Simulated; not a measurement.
# Timings for Li10: PBE, CCSD(T) and more

Li10 has 10 atoms, and is taken here with a charge of +1 and with spin multiplicity 2. A run at the CCSD(T)/def2-TZVP level (140 basis functions) finished in 41 s, on 4 threads of an Intel Xeon Platinum 8488C (Sapphire Rapids), building on an earlier run. Every run below took under a minute.

Neighbour distances: Li–Li 2.62 to 3.17 Å. No bond of normal length joins Li and Li9, which come within 3.22 Å. Single points, computed with an electronic-structure code. Settings: def2-TZVP (140 functions); unrestricted; no search from other starts; started from an earlier run. Each one ran with 4 threads of an Intel Xeon Platinum 8488C (Sapphire Rapids).

| Method | Energy (hartree) | Correlation energy (hartree) | Wall time | Notes |
| --- | --- | --- | --- | --- |
| PBE | −74.82537 | – | 1.9 s | also forces |
| B97M-V | −75.29946 | – | 6.0 s |  |
| r²SCAN | −74.99346 | – | 6.5 s |  |
| PBE0 | −74.86592 | – | 1.4 s |  |
| B2PLYP | −74.95011 | – | 2.9 s | no frozen orbitals |
| CCSD(T) | −74.83742 | −0.50021 | 41 s | no frozen orbitals |

No ratio to PBE is drawn for the higher levels, since the runs differ in settings. ⟨S²⟩ of the unrestricted determinant reaches 1.15, against 0.75 for a pure spin state. The T1 diagnostic reaches 0.046, so coupled cluster is less dependable here than usual.

The CCSD(T) run was launched with `dft run in.yaml --threads 4 --pin off --events-out ev --progress --plain --max-ram 3916MiB`.

Each time is the wall time of a single run on a shared host, where other jobs can slow it. The program was a development build of December 2026, and later builds may differ in speed. Results belong to these settings; their convergence is not shown here.
